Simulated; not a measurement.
# C3H6N2Si2 at 4 levels of theory: results, times and hardware

C3H6N2Si2 (SMILES C#C[SiH2]N[SiH2]C#N) has 13 atoms, and is taken here as neutral and with spin multiplicity 1. A run at the CCSD(T)/def2-SVP level (136 basis functions) took 53 s, on 2 threads of an Intel Xeon at 2.5 GHz (Skylake/Cascade Lake).

Neighbour distances include: Si–N 1.73 to 1.75 Å, Si–C 1.84 to 1.87 Å, C–N 1.16 Å, C–C 1.22 Å. Single points, run with an electronic-structure code. Each one ran with 2 threads of an Intel Xeon at 2.5 GHz (Skylake/Cascade Lake).

| Method | Basis | Energy (hartree) | Correlation energy (hartree) | HOMO–LUMO gap (eV) | Dipole (D) | Wall time | Notes |
| --- | --- | --- | --- | --- | --- | --- | --- |
| PBE0 | def2-SVPD (196 functions) | −805.53481 | – | 7.17 | 4.36 | 19 s | also forces |
| MP2 | def2-TZVPP (323 functions) | −805.06604 | −1.08010 | – | – | 33 s | 15 frozen orbitals |
| CCSD(T) | def2-SVP (136 functions) | −804.47920 | −0.96908 | – | – | 53 s | 15 frozen orbitals |

No ratio to PBE0/def2-SVPD is drawn for MP2/def2-TZVPP or CCSD(T)/def2-SVP, since the runs differ in settings.

Another geometry was used too. Neighbour distances include: Si–N 1.72 to 1.75 Å, Si–C 1.85 to 1.87 Å, C–N 1.15 Å, C–C 1.20 Å. Single point, computed with an electronic-structure code. Settings: def2-SVP (136 functions); no search from other starts. r²SCAN-D4 took 13 s on 2 threads of an Intel Xeon at 2.5 GHz (Skylake/Cascade Lake). Result: energy −805.84594 hartree, HOMO–LUMO gap 5.33 eV.

The CCSD(T)/def2-SVP run was launched with `dft run input.yaml --threads 2 --pin off --max-ram 5220MiB --events-out events.jsonl --progress --plain --runs-dir runs`.

Each time is the wall time of a single run on a host shared with other jobs, which makes it rough. The program was a development build of December 2026, and later builds may differ in speed. Unless noted, its times include a search for a lower state from other starts. Results belong to these settings; their convergence is not shown here.
